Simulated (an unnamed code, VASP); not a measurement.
# Sr26O27 at 2 levels of theory: results, times and hardware

The system is a supercell of composition Sr26O27 with a charge of −2 per cell. A run at the r²SCAN level (53 atoms, 2×2×2 k mesh) took 13 min in VASP, on one NVIDIA H100 GPU and 4 MPI ranks on an AMD EPYC 7R13 (Zen 3).

Cell: 53 atoms, edges of 10.888 Å, angles of 60°, 17.22 Å³ per atom. Single point with forces, stress and field gradients, computed with VASP 6.6.1. Settings: plane waves to 580 eV with PAW (O, Sr_sv); a 2×2×2 k mesh; no spin polarisation. r²SCAN took 13 min on one NVIDIA H100 GPU and 4 MPI ranks on an AMD EPYC 7R13 (Zen 3). Result: largest force 0.044 eV/Å.

The time of r²SCAN includes a first step with PBE, which took 6.3 min. A busy host probably lengthened the run of r²SCAN.

Starting cell: 53 atoms, edges of 10.888 Å, angles of 60°, 17.22 Å³ per atom. Its atoms' positions may differ from those above. Relaxation of the atoms, computed with the unnamed code. Further output: populations and field gradients. Settings: plane waves to 420 eV with PAW; a 2×2×2 k mesh; no spin polarisation. PBE result: gap 3.27 eV.

Each step of the r²SCAN run was launched with `mpirun -np 4 vasp_std > vasp.out`.

Each time is the wall time of a single run on a shared host, where other jobs can slow it. Other jobs may have used the GPU too. Gaps lie between the cell's highest filled and lowest empty level on the k mesh. Results belong to these settings; their convergence is not shown here.
